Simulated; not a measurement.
# TiTaN2: results and run times by method

The system is a crystal of composition TiTaN2. A run at the r²SCAN level (8 atoms, 12×8×8 k mesh) finished in 53 s, on 4 threads of an Intel Xeon Platinum 8488C (Sapphire Rapids). Every run below took under a minute.

Cell: 8 atoms, space group Pmmn, edges of 2.962, 5.369 and 5.122 Å, angles of 90°, 10.18 Å³ per atom. Single points with forces and stress, run with an electronic-structure code. Settings: no spin polarisation. Hardware for each run: 4 threads of an Intel Xeon Platinum 8488C (Sapphire Rapids).

| Method | Basis | k mesh | Gap (eV) | Pressure (GPa) | Largest force (eV/Å) | Wall time | Notes |
| --- | --- | --- | --- | --- | --- | --- | --- |
| LDA | PAW, 420 eV | 12×8×8 | none | −15.8 | 0.104 | 34 s | also bands on a path, DOS, Bader charges and populations |
| PBE | PAW, 420 eV | 6×4×4 | none | 0.0 | 0.050 | 1.4 s |  |
| r²SCAN | PAW, 500 eV | 12×8×8 | none | −4.0 | 0.087 | 53 s | also bands on a path, DOS, Bader charges, populations and fields on a grid |

No ratio to PBE is drawn for r²SCAN, since the runs differ in settings.

The r²SCAN run was launched with `dft run input.yaml --threads 4 --pin off --max-ram 8192MiB --backend cpu --events-out ev --progress --plain --runs-dir out`.

Each time is the wall time of a single run on a host shared with other jobs, which makes it rough. The program was a development build of December 2026, and later builds may differ in speed. Results belong to these settings; their convergence is not shown here.
